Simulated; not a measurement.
C6H14Si at 3 levels of theory: results, times and hardware

C6H14Si has 21 atoms, and is taken here as neutral and with spin multiplicity 3, which need not be its ground state. A run at the PBE0-D4/def2-TZVP level (307 basis functions) finished in 3.7 s, on one NVIDIA H100 GPU and 2 threads of an AMD EPYC 7R13 (Zen 3). Every run below took under ten seconds.

Neighbour distances: Si–C 1.89 to 1.92 Å, C–C 1.35 to 1.50 Å, C–H 1.10 to 1.11 Å. Single points, run with an electronic-structure code. Settings: def2-TZVP (307 functions); unrestricted; no search from other starts. Each run used one NVIDIA H100 GPU and 2 threads of an AMD EPYC 7R13 (Zen 3).

Method     Energy (hartree)  Wall time  Notes
PBE-D4     −526.04687        3.1 s      started from an earlier run
r²SCAN-D4  −526.35918        3.5 s      started from an earlier run
PBE0-D4    −526.12129        3.7 s

No ratio to PBE-D4 is drawn for r²SCAN-D4 or PBE0-D4, because of different settings or a start from an earlier run.

The PBE0-D4 run was launched with:
    dft run in.yaml --threads 2 --pin off --events-out ev --progress --plain --max-ram 22528MiB --backend cuda --devices 0, --max-vram 18GiB

Times are wall-clock times, each measured once on a shared host, where other jobs can slow it. Other jobs may have used the GPU too. The program was a development build of December 2026, and later builds may differ in speed. Results belong to these settings; their convergence is not shown here.
